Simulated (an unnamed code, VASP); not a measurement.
# Timings for LiSb: PBE and r²SCAN

The system is a crystal of composition LiSb. A run at the r²SCAN level (2 atoms, 10×10×10 k mesh) took 92 s in VASP, with 1 MPI rank on an AMD EPYC 7R13 (Zen 3).

Starting cell: 2 atoms, space group Pm-3m, edges of 3.497 Å, angles of 90°, 21.38 Å³ per atom. Relaxation of cell and atoms, computed with the unnamed code. Settings: plane waves to 420 eV with PAW; a 16×16×16 k mesh; no spin polarisation; PBE. Result: relaxed volume 21.41 Å³/atom, no gap.

Another cell: 2 atoms, space group Pm-3m, edges of 3.407 Å, angles of 90°, 19.77 Å³ per atom. Single point, computed with VASP 6.6.1. Settings: plane waves to 830 eV with PAW (Li_sv, Sb); a 10×10×10 k mesh; no spin polarisation. r²SCAN took 92 s with 1 MPI rank on an AMD EPYC 7R13 (Zen 3). Result: no gap, pressure 3.4 GPa.

The time of r²SCAN includes a first step with PBE, which took 14 s.

Each step of the r²SCAN run was launched with `mpirun -np 1 vasp_std > vasp.out`.

Each time is the wall time of a single run on a host shared with other jobs, which makes it rough. The unnamed code was a development build of December 2026. The results hold for the settings shown, and need not be converged.
